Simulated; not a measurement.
# What r²SCAN and CCSD(T) cost for C5H8Ge

C5H8Ge (SMILES [CH3][GeH]1[CH]=CC=[CH]1) has 14 atoms, and is taken here as neutral and with spin multiplicity 1. A run at the CCSD(T)/def2-SVP level (142 basis functions) finished in 34 s, on 4 threads of an Arm Neoverse V1. Every run below took under a minute.

Neighbour distances: Ge–C 1.96 to 1.97 Å, C–C 1.35 to 1.49 Å, Ge–H 1.55 Å, C–H 1.09 to 1.10 Å. Single points, computed with an electronic-structure code. Each run used 4 threads of an Arm Neoverse V1.
- MP2 (def2-TZVPP, 315 functions; 14 frozen orbitals): 12 s; energy −2270.46488 hartree, correlation energy −1.06896 hartree
- CCSD(T) (def2-SVP, 142 functions; 14 frozen orbitals): 34 s; energy −2269.89950 hartree, correlation energy −0.98147 hartree

No cost ratio is given, since the runs differ in settings.

Another geometry was used too. Neighbour distances: Ge–C 1.96 to 1.98 Å, C–C 1.34 to 1.46 Å, Ge–H 1.51 Å, C–H 1.08 to 1.09 Å. Single point, computed with an electronic-structure code. Settings: def2-SVP (142 functions); no search from other starts. r²SCAN-D4 took 2.1 s on 4 threads of an Arm Neoverse V1. Result: energy −2271.77734 hartree.

The CCSD(T)/def2-SVP run was launched with `dft run input.yaml --threads 4 --pin off --max-ram 7830MiB --events-out events.jsonl --progress --plain --runs-dir runs`.

Times are wall-clock times, each measured once on a host shared with other jobs, which makes it rough. The program was a development build of December 2026, and later builds may differ in speed. Unless noted, its times include a search for a lower state from other starts. Results belong to these settings; their convergence is not shown here.
